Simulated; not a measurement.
Timings for CaZn2As2: PBE, HSE06 and more

The system is a crystal of composition CaZn2As2. A run at the HSE06 level (5 atoms, 6×6×2 k mesh) took 38 s, on one NVIDIA H100 GPU and 2 threads of an AMD EPYC 7R13 (Zen 3).

Cell: 5 atoms, space group P-3m1, edges of 4.147, 4.147 and 6.988 Å, angles of 90°, 90° and 120°, 20.82 Å³ per atom. Single points with forces and stress, run with an electronic-structure code. Settings: no spin polarisation.

Method                           Basis        k mesh   Gap (eV)  Pressure (GPa)  Largest force (eV/Å)  Wall time  Hardware                                            Notes
PBE                              PAW, 420 eV  12×12×4  0.45      1.8             0.174                 8.3 s      2 threads, AMD EPYC 7R13 (Zen 3)                    also bands on a path
r²SCAN                           PAW, 500 eV  6×6×4    0.87      0.0             0.003                 9.3 s      2 threads, Arm Neoverse V1
HSE06                            PAW, 420 eV  6×6×2    1.28      1.1             0.097                 38 s       1 × NVIDIA H100 + 2 threads, AMD EPYC 7R13 (Zen 3)  also bands on a path
PBE0                             PAW, 420 eV  6×6×2    1.89      1.0             0.087                 41 s       1 × NVIDIA H100 + 2 threads, AMD EPYC 7R13 (Zen 3)  also bands on a path and fields on a grid
dielectric-dependent PBE hybrid  PAW, 420 eV  6×6×2    0.87      1.5             0.149                 1.9 min    1 × NVIDIA H100 + 2 threads, AMD EPYC 7R13 (Zen 3)  also bands on a path

No ratio to PBE is drawn for the higher levels, since the runs differ in hardware and settings.

Starting cell: 5 atoms, space group P-3m1, edges of 4.188, 4.188 and 7.027 Å, angles of 90°, 90° and 120°, 21.35 Å³ per atom. Relaxations of cell and atoms, computed with an electronic-structure code. Settings: a 6×6×4 k mesh; no spin polarisation. Hardware for each run: 2 threads of an AMD EPYC 7R13 (Zen 3).

Method  Basis        Relaxed volume (Å³/atom)  Gap (eV)  Wall time
PBEsol  PAW, 420 eV  20.30                     0.45      10 s
r²SCAN  PAW, 500 eV  20.82                     0.87      24 s

No cost ratio is given, since the runs differ in settings.

The r²SCAN (relaxation) run was launched with:
    dft run input.yaml --threads 2 --pin off --max-ram 20275MiB --backend cpu --events-out ev --progress --plain --runs-dir out

Times are wall-clock times, each measured once on a shared host, where other jobs can slow it. Other jobs may have used the GPU too. The program was a development build of December 2026, and later builds may differ in speed. Gaps are read on the k mesh, which can miss the band edges. Results belong to these settings; their convergence is not shown here.
